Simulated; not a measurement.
How long does CCSD(T) take for C2H3F3GeO2?

C2H3F3GeO2 has 11 atoms, and is taken here as neutral and with spin multiplicity 1. A run at the CCSD(T)/def2-TZVPP level (307 basis functions) needed 16 s, on one NVIDIA H100 GPU and 2 threads of an AMD EPYC 7R13 (Zen 3). Every run below took under a minute.

Neighbour distances include: Ge–F 1.70 to 1.71 Å, Ge–O 1.85 to 2.15 Å, Ge–C 2.38 Å, C–O 1.24 to 1.31 Å. Single points, computed with an electronic-structure code. Each one ran with one NVIDIA H100 GPU and 2 threads of an AMD EPYC 7R13 (Zen 3).

Method     Basis                       Energy (hartree)  Correlation energy (hartree)  HOMO–LUMO gap (eV)  Dipole (D)  Wall time  Notes
LDA        def2-TZVPP (307 functions)  −2598.57892       –                             5.74                –           6.5 s
BLYP-D4    def2-TZVPP (307 functions)  −2605.40065       –                             5.81                –           8.0 s
B97M-V     def2-TZVPP (307 functions)  −2604.86508       –                             6.68                –           10 s
r²SCAN-D4  def2-TZVPP (307 functions)  −2605.16310       –                             6.43                5.18        7.0 s      also forces
BHLYP-D4   def2-TZVPP (307 functions)  −2605.15910       –                             11.54               –           6.0 s
HSE06-D4   def2-TZVPP (307 functions)  −2604.58693       –                             7.83                –           7.0 s
PBE0-D4    def2-TZVPP (307 functions)  −2604.60901       –                             8.63                –           7.0 s
B2PLYP     def2-TZVPP (307 functions)  −2604.71990       –                             –                   –           10 s       16 frozen orbitals
MP2        def2-QZVPP (578 functions)  −2603.53702       −2.17046                      –                   –           8.5 s      16 frozen orbitals
RPA@PBE    def2-TZVPP (307 functions)  −2603.84841       −2.67712                      –                   –           11 s       16 frozen orbitals
CCSD(T)    def2-TZVPP (307 functions)  −2603.14471       −1.84550                      –                   –           16 s       16 frozen orbitals

No ratio to LDA/def2-TZVPP is drawn for the higher levels, because of different settings or a GPU on a shared host.

The CCSD(T)/def2-TZVPP run was launched with:
    dft run in.yaml --threads 2 --pin off --events-out ev --progress --plain --max-ram 32768MiB --backend cuda --devices 0, --max-vram 18GiB

Times are wall-clock times, each measured once on a shared host, where other jobs can slow it. Other jobs may have used the GPU too. The times of the program are those of a development build of December 2026. Unless noted, its times include a search for a lower state from other starts. Results belong to these settings; their convergence is not shown here.
